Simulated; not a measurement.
# Sn3Se2S at 3 levels of theory: results, times and hardware

The system is a crystal of composition Sn3Se2S. A run at the r²SCAN level (6 atoms, 12×12×4 k mesh) finished in 29 s, on 4 threads of an Intel Xeon 6975P-C (Granite Rapids), building on an earlier run. Every run below took under a minute.

Cell: 6 atoms, space group P-3m1, edges of 4.238, 4.238 and 10.372 Å, angles of 90°, 90° and 120°, 26.88 Å³ per atom. Single points, run with an electronic-structure code. Settings: no spin polarisation. Each one ran with 4 threads of an Intel Xeon 6975P-C (Granite Rapids).

| Method | Basis | k mesh | Gap (eV) | Pressure (GPa) | Largest force (eV/Å) | Wall time | Notes |
| --- | --- | --- | --- | --- | --- | --- | --- |
| LDA | PAW, 420 eV | 12×12×4 | 0.42 | −4.3 | 0.001 | 23 s | also forces, stress, bands on a path, DOS, Bader charges, populations and fields on a grid |
| PBE | PAW, 420 eV | 6×6×2 | 0.49 | −0.3 | 0.016 | 1.1 s | also forces and stress |
| r²SCAN | PAW, 500 eV | 12×12×4 | none | – | – | 29 s | started from an earlier run; also bands on a path |

No ratio to PBE is drawn for r²SCAN, since the runs differ in settings.

The r²SCAN run was launched with `dft run input.yaml --threads 4 --pin off --max-ram 8192MiB --backend cpu --events-out ev --progress --plain --runs-dir out`.

Times are wall-clock times, each measured once on a shared host, where other jobs can slow it. The program was a development build of December 2026, and later builds may differ in speed. Gaps are read on the k mesh, which can miss the band edges. The results hold for the settings shown, and need not be converged.
